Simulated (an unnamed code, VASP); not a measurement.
# Na2ZrS3: PBEsol and r²SCAN

The system is a crystal of composition Na2ZrS3. A relaxation of cell and atoms at the r²SCAN+rVV10 level (6 atoms, 8×8×8 k mesh) needed 3.5 min in the unnamed code, on 2 threads of an AMD EPYC (Zen 3).

Starting cell: 6 atoms, space group Immm, edges of 6.904 Å, angles of 148.5°, 135.2° and 55.8°, 20.04 Å³ per atom. Relaxation of cell and atoms, computed with the unnamed code. Settings: plane waves to 500 eV with PAW; an 8×8×8 k mesh; no spin polarisation. r²SCAN+rVV10 took 3.5 min on 2 threads of an AMD EPYC (Zen 3). Result: relaxed volume 20.14 Å³/atom, gap 1.05 eV.

The cell is the same as at the start above. Single point with forces and stress, computed with VASP 6.6.1. Settings: plane waves to 500 eV with PAW (Na_pv, S, Zr_sv); a 6×6×6 k mesh; no spin polarisation; PBEsol. Result: gap 0.67 eV, pressure 0.1 GPa, largest force 0.008 eV/Å.

The r²SCAN+rVV10 run was launched with `dft run input.yaml --threads 2 --pin off --max-ram 2211MiB --backend cpu --events-out ev --progress --plain --runs-dir out`.

Times are wall-clock times, each measured once on a shared host, where other jobs can slow it. The times of the unnamed code are those of a development build of December 2026. Gaps are read on the k mesh, which can miss the band edges. The results hold for the settings shown, and need not be converged.
